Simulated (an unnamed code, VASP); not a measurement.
# HgCd3Se4 at 4 levels of theory: results, times and hardware

The system is a crystal of composition HgCd3Se4. A run at the r²SCAN level (8 atoms, 6×6×6 k mesh) needed 8.1 min in VASP, with 1 MPI rank on an Intel Xeon.

Cell: 8 atoms, space group P-43m, edges of 6.212 Å, angles of 90°, 29.96 Å³ per atom. Single points with forces, stress and fields on a grid, computed with VASP 6.6.1. Settings: a 6×6×6 k mesh; no spin polarisation.

| Method | Basis | Gap (eV) | Pressure (GPa) | Largest force (eV/Å) | Wall time | Hardware |
| --- | --- | --- | --- | --- | --- | --- |
| LDA | PAW (Cd, Hg, Se), 520 eV | none | −4.0 | 0.015 | 1.9 min | 1 MPI rank, AMD EPYC 9R45 (Zen 5) |
| PBE | PAW (Cd, Hg, Se), 520 eV | 0.09 | 0.2 | 0.002 | 2.1 min | 1 MPI rank, AMD EPYC 9R45 (Zen 5) |
| r²SCAN | PAW (Cd, Hg, Se), 550 eV | 0.50 | −1.3 | 0.011 | 8.1 min | 1 MPI rank, Intel Xeon |

No ratio to PBE is drawn for r²SCAN, since the runs differ in hardware and settings. The time of r²SCAN includes a first step with PBE, which took 2.6 min.

Starting cell: 8 atoms, space group P-43m, edges of 6.122 Å, angles of 90°, 28.68 Å³ per atom. Relaxation of cell and atoms, run with the unnamed code. Settings: plane waves to 500 eV with PAW; a 4×4×4 k mesh; no spin polarisation; r²SCAN+rVV10. Result: relaxed volume 28.69 Å³/atom, gap 1.16 eV.

Each step of the r²SCAN run was launched with `mpirun -np 1 vasp_std > vasp.out`.

Each time is the wall time of a single run on a shared host, where other jobs can slow it. Gaps are read on the k mesh, which can miss the band edges. The results hold for the settings shown, and need not be converged.
